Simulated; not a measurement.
# Hf31O65 at 2 levels of theory: results, times and hardware

The system is a supercell of composition Hf31O65 with a charge of +1 per cell. A run at the HSE06 level (96 atoms, 1×1×1 shifted k mesh) took 3.2 min, on one NVIDIA GB300 GPU and 8 threads of an Arm Neoverse V2. Every run below took under five minutes.

Cell: 96 atoms, edges of 10.192, 10.353 and 10.541 Å, angles of 90°, 99.6° and 90°, 11.42 Å³ per atom. Single point with forces, populations and analysis of states, computed with an electronic-structure code. Settings: plane waves to 420 eV with PAW; a 1×1×1 shifted k mesh; spin-polarised; symmetry off. HSE06 took 3.2 min on one NVIDIA GB300 GPU and 8 threads of an Arm Neoverse V2. Result: gap 0.48 eV, largest force 1.370 eV/Å, net moment 1.00 μB.

At one k point in this cell, the results of HSE06 may be off. The forces show that the atoms are well away from equilibrium.

Starting cell: 96 atoms, edges of 10.192, 10.353 and 10.541 Å, angles of 90°, 99.6° and 90°, 11.42 Å³ per atom. Its atoms' positions may differ from those above. Relaxation of the atoms, run with an electronic-structure code. Further output: populations. Settings: plane waves to 420 eV with PAW; a 1×1×1 shifted k mesh; spin-polarised; symmetry off. PBEsol took 2.4 min on one NVIDIA GB300 GPU and 8 threads of an Arm Neoverse V2. Result: gap 0.12 eV, net moment 1.00 μB.

The HSE06 run was launched with `dft run in.yaml --threads 8 --pin off --max-ram 118750MiB --runs-dir r --events-out ev --progress --plain --backend cuda --devices 0,`.

Each time is the wall time of a single run on a host shared with other jobs, which makes it rough. Other jobs may have used the GPU too. The program was a development build of December 2026, and later builds may differ in speed. With spin, its times can include a search for a lower state. Gaps lie between the cell's highest filled and lowest empty level on the k mesh. Some runs may not have reached the lowest state. The results hold for the settings shown, and need not be converged.
